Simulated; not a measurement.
# How long does CCSD(T) take for AlHBr?

AlHBr has 3 atoms, and is taken here with a charge of +1 and with spin multiplicity 3, which need not be its ground state. A run at the CCSD(T)/def2-QZVPP level (189 basis functions) finished in 11 min, on 1 thread of an Arm Neoverse V1.

Neighbour distances: Al–Br 2.38 Å, Al–H 1.77 Å. Single points, run with an electronic-structure code.

| Method | Basis | Energy (hartree) | Correlation energy (hartree) | Wall time | Hardware | Notes |
| --- | --- | --- | --- | --- | --- | --- |
| BLYP | def2-QZVPP (189 functions) | −2816.92969 | – | 21 s | 1 thread, Arm Neoverse V1 | unrestricted |
| PBE | def2-QZVPP (189 functions) | −2816.37075 | – | 18 s | 1 thread, Arm Neoverse V1 | unrestricted |
| B97M-V | def2-QZVPP (189 functions) | −2816.36249 | – | 66 s | 1 thread, Arm Neoverse V1 | unrestricted |
| r²SCAN | def2-QZVPP (189 functions) | −2816.84898 | – | 17 s | 1 thread, Arm Neoverse V1 | unrestricted |
| HF | def2-QZVPP (189 functions) | −2814.65333 | – | 20 s | 1 thread, Arm Neoverse V1 | unrestricted |
| B3LYP | def2-QZVPP (189 functions) | −2816.93917 | – | 14 s | 1 thread, Arm Neoverse V1 | unrestricted |
| PBE0 | def2-QZVPP (189 functions) | −2816.47507 | – | 14 s | 1 thread, Arm Neoverse V1 | unrestricted |
| ωB97M-V | def2-QZVPP (189 functions) | −2816.71677 | – | 37 s | 1 thread, Arm Neoverse V1 | unrestricted |
| B2PLYP | def2-QZVPP (189 functions) | −2816.35437 | – | 24 s | 1 thread, Arm Neoverse V1 | 19 frozen orbitals; unrestricted |
| CCSD(T) | def2-TZVPP (104 functions) | −2814.82643 | −0.23825 | 9.0 s | 1 × NVIDIA H100 + 2 threads, AMD EPYC 7R13 (Zen 3) | 19 frozen orbitals; restricted open-shell |
| CCSD(T) | def2-QZVPP (189 functions) | −2814.90278 | −0.25836 | 11 min | 1 thread, Arm Neoverse V1 | 19 frozen orbitals; restricted open-shell |

No ratio to PBE/def2-QZVPP is drawn for the higher levels, because of different hardware or settings or searches for a lower state.

The CCSD(T)/def2-QZVPP run was launched with `dft run in.yaml --threads 1 --pin off --events-out ev --progress --plain --max-ram 2393MiB`.

Times are wall-clock times, each measured once on a shared host, where other jobs can slow it. Other jobs may have used the GPU too. The program was a development build of December 2026, and later builds may differ in speed. Unless noted, its times include a search for a lower state from other starts. The results hold for the settings shown, and need not be converged.
